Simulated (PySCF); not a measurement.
# Timings for CH2B2Cl2F2: KT3 and PBE0

CH2B2Cl2F2 (SMILES FB(F)CB(Cl)Cl) has 9 atoms, and is taken here as neutral and with spin multiplicity 1. An NMR calculation at the PBE0/pcSseg-1 level (143 basis functions) finished in 10 s in PySCF, on 1 thread of an Arm Neoverse V2.

Neighbour distances: B–Cl 1.75 Å, B–F 1.32 Å, B–C 1.56 Å, C–H 1.10 Å. NMR calculations, computed with PySCF 2.14.0 (with in-house routines). Settings: density fitting. Each run used 1 thread of an Arm Neoverse V2.
- KT3 (pcSseg-2, 294 functions): 40 s; mean C shielding 156.7 ppm, mean H shielding 29.34 ppm, HOMO–LUMO gap 5.30 eV
- PBE0 (pcSseg-1, 143 functions; also field gradients): 10 s; mean C shielding 158.8 ppm, mean H shielding 29.42 ppm, HOMO–LUMO gap 7.48 eV

No cost ratio is given, since the runs differ in settings.

Times are wall-clock times, each measured once on a shared host, where other jobs can slow it. Results belong to these settings; their convergence is not shown here.
